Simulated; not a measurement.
# The cost of calculations on PdSn3

The system is a crystal of composition PdSn3. A relaxation of cell and atoms at the r²SCAN level (16 atoms, 5×5×4 k mesh) took 3.1 min, on 6 threads of an Intel Xeon Platinum 8375C (Ice Lake).

Starting cell: 16 atoms, space group Cmce, edges of 9.188, 9.188 and 6.500 Å, angles of 90°, 90° and 41.2°, 22.60 Å³ per atom. Relaxation of cell and atoms, computed with an electronic-structure code. Settings: plane waves to 500 eV with PAW (an earlier set); a 5×5×4 k mesh; no spin polarisation. r²SCAN took 3.1 min on 6 threads of an Intel Xeon Platinum 8375C (Ice Lake). Result: relaxed volume 22.98 Å³/atom, no gap.

Starting cell: 16 atoms, space group Cmce, edges of 9.323, 9.323 and 6.614 Å, angles of 90°, 90° and 41.3°, 23.69 Å³ per atom. Relaxation of cell and atoms, run with an electronic-structure code. Settings: plane waves to 420 eV with PAW; a 6×6×6 k mesh; no spin polarisation. PBE took 4.0 min on 4 threads of an Arm Neoverse V1. Result: relaxed volume 23.67 Å³/atom, no gap.

The r²SCAN run was launched with `dft run input.yaml --threads 6 --pin off --max-ram 14336MiB --backend cpu --events-out ev --progress --plain --runs-dir out`.

Times are wall-clock times, each measured once on a shared host, where other jobs can slow it. The times of the program are those of a development build of December 2026. Results belong to these settings; their convergence is not shown here.
